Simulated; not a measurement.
# The cost of calculations on C4H7BOSi

C4H7BOSi (SMILES Bc1cc([SiH3])co1) has 14 atoms, and is taken here as neutral and with spin multiplicity 1. A run at the CCSD(T)/def2-SVP level (137 basis functions) took 32 s, on 2 threads of an Intel Xeon at 2.7 GHz. Every run below took under a minute.

Neighbour distances include: Si–C 1.87 Å, C–O 1.33 to 1.39 Å, C–C 1.38 to 1.43 Å, B–C 1.52 Å. Single points, run with an electronic-structure code. Hardware for each run: 2 threads of an Intel Xeon at 2.7 GHz.

| Method | Basis | Energy (hartree) | Correlation energy (hartree) | Wall time | Notes |
| --- | --- | --- | --- | --- | --- |
| MP2 | def2-TZVPP (326 functions) | −545.18213 | −1.08451 | 18 s | 11 frozen orbitals |
| CCSD(T) | def2-SVP (137 functions) | −544.68378 | −0.97528 | 32 s | 11 frozen orbitals |

No cost ratio is given, since the runs differ in settings.

Another geometry was used too. Neighbour distances include: Si–C 1.87 Å, C–O 1.33 to 1.37 Å, C–C 1.37 to 1.41 Å, B–C 1.52 Å. Single point, computed with an electronic-structure code. Settings: def2-SVP (137 functions); no search from other starts. r²SCAN-D4 took 2.5 s on 2 threads of an Intel Xeon at 2.7 GHz. Result: energy −545.70840 hartree, HOMO–LUMO gap 3.91 eV.

The CCSD(T)/def2-SVP run was launched with `dft run input.yaml --threads 2 --pin off --max-ram 5220MiB --events-out events.jsonl --progress --plain --runs-dir runs`.

Times are wall-clock times, each measured once on a shared host, where other jobs can slow it. The program was a development build of December 2026, and later builds may differ in speed. Unless noted, its times include a search for a lower state from other starts. Results belong to these settings; their convergence is not shown here.
